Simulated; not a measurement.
What LDA and CCSD(T) cost for C3H7CdF

C3H7CdF (SMILES C[CH](C)[Cd][F]) has 12 atoms, and is taken here as neutral and with spin multiplicity 1. A run at the CCSD(T)/def2-TZVPP level (278 basis functions) needed 11 min, on 4 threads of an Arm Neoverse V2.

Neighbour distances: Cd–F 1.95 Å, Cd–C 2.11 Å, C–C 1.52 Å, C–H 1.09 to 1.10 Å. Single points, computed with an electronic-structure code. Settings: core potential. Hardware for each run: 4 threads of an Arm Neoverse V2.

Method        Basis                       Energy (hartree)  Correlation energy (hartree)  HOMO–LUMO gap (eV)  Dipole (D)  Wall time  Notes
LDA           def2-TZVPP (278 functions)  −384.18616        –                             4.76                –           1.7 s
BLYP-D4       def2-TZVPP (278 functions)  −386.14563        –                             4.70                –           2.8 s
B97M-V        def2-TZVPP (278 functions)  −386.20480        –                             4.92                –           13 s
r²SCAN-D4     def2-TZVPP (278 functions)  −386.18804        –                             5.19                3.84        6.5 s      also forces
CAM-B3LYP-D4  def2-TZVPP (278 functions)  −386.12591        –                             8.75                –           4.1 s
HSE06-D4      def2-TZVPP (278 functions)  −385.98545        –                             5.85                –           3.9 s
PBE0-D4       def2-TZVPP (278 functions)  −385.99863        –                             6.61                –           3.6 s
PBE-QIDH      def2-TZVPP (278 functions)  −385.91933        –                             –                   –           7.5 s      4 frozen orbitals
MP2           def2-QZVPP (526 functions)  −385.73627        −1.65341                      –                   –           32 s       4 frozen orbitals
RPA@PBE       def2-TZVPP (278 functions)  −386.23215        −2.23243                      –                   –           8.5 s      4 frozen orbitals
CCSD(T)       def2-TZVPP (278 functions)  −385.62777        −1.55926                      –                   –           11 min     4 frozen orbitals

On like hardware and at like settings, PBE-QIDH/def2-TZVPP took about 4.5 times as long as LDA/def2-TZVPP, RPA@PBE/def2-TZVPP about 5.1 times and CCSD(T)/def2-TZVPP about 410 times. No ratio to LDA/def2-TZVPP is drawn for r²SCAN-D4/def2-TZVPP or MP2/def2-QZVPP, since the runs differ in settings.

The CCSD(T)/def2-TZVPP run was launched with:
    dft run in.yaml --threads 4 --pin off --events-out ev --progress --plain --max-ram 11315MiB

Times are wall-clock times, each measured once on a shared host, where other jobs can slow it. The program was a development build of December 2026, and later builds may differ in speed. Unless noted, its times include a search for a lower state from other starts. The results hold for the settings shown, and need not be converged.
